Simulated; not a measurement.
# What PBE and r²SCAN cost for Cu2SO4

The system is a crystal of composition Cu2SO4. A run at the r²SCAN level (14 atoms, 6×6×6 k mesh) needed 2.2 min, on 1 thread of an Arm Neoverse V1. Every run below took under five minutes.

Cell: 14 atoms, space group Fddd, edges of 9.268, 7.852 and 5.903 Å, angles of 83.4°, 57.3° and 39.3°, 13.42 Å³ per atom. Single points with forces, stress, populations and field gradients, run with an electronic-structure code. Settings: a 6×6×6 k mesh; no spin polarisation. Each run used 1 thread of an Arm Neoverse V1.

| Method | Basis | Gap (eV) | Pressure (GPa) | Largest force (eV/Å) | Wall time |
| --- | --- | --- | --- | --- | --- |
| PBE | PAW, 420 eV | 1.46 | 1.5 | 0.225 | 67 s |
| r²SCAN | PAW, 500 eV | 1.67 | −3.7 | 0.398 | 2.2 min |

No cost ratio is given, since the runs differ in settings.

The r²SCAN run was launched with `dft run input.yaml --threads 1 --pin off --max-ram 2560MiB --backend cpu --events-out ev --progress --plain --runs-dir out`.

Each time is the wall time of a single run on a host shared with other jobs, which makes it rough. The times of the program are those of a development build of December 2026. Gaps are read on the k mesh, which can miss the band edges. The results hold for the settings shown, and need not be converged.
